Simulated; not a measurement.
# C44H28ClN4Rh at 6 levels of theory: results, times and hardware

C44H28ClN4Rh has 78 atoms, and is taken here as neutral and with spin multiplicity 3, which need not be its ground state. A run at the PBE0-D4/def2-SVP level (861 basis functions) took 40 s, on one NVIDIA H100 GPU and 4 threads of an AMD EPYC 7R13 (Zen 3), building on an earlier run.

Neighbour distances include: Rh–Cl 2.43 Å, Rh–N 2.04 to 2.05 Å, C–N 1.38 to 1.39 Å, C–C 1.37 to 1.49 Å. Single points, computed with an electronic-structure code. Settings: unrestricted; no search from other starts; started from an earlier run. Each one ran with one NVIDIA H100 GPU and 4 threads of an AMD EPYC 7R13 (Zen 3).
- PBE-D4 (def2-SVP, 861 functions; density fitting; core potential): 22 s; energy −2479.56069 hartree
- B97M-V (def2-SVP, 861 functions; density fitting; core potential): 41 s; energy −2481.86833 hartree
- r²SCAN-D4 (def2-SVP, 861 functions; density fitting; core potential): 31 s; energy −2480.91428 hartree
- HF (STO-3G, 304 functions): 19 s; energy −6971.69606 hartree
- PBE0-D4 (def2-SVP, 861 functions; density fitting; core potential): 40 s; energy −2479.66128 hartree
- r²SCAN0-D4 (def2-SVP, 861 functions; density fitting; core potential): 44 s; energy −2480.60717 hartree

No ratio to PBE-D4/def2-SVP is drawn for the higher levels, because of a start from an earlier run. ⟨S²⟩ of the unrestricted determinant reaches 10.05, against 2.00 for a pure spin state.

The PBE0-D4/def2-SVP run was launched with `dft run in.yaml --threads 4 --pin off --events-out ev --progress --plain --max-ram 66560MiB --backend cuda --devices 0, --max-vram 37GiB`.

Times are wall-clock times, each measured once on a shared host, where other jobs can slow it. Other jobs may have used the GPU too. The program was a development build of December 2026, and later builds may differ in speed. The results hold for the settings shown, and need not be converged.
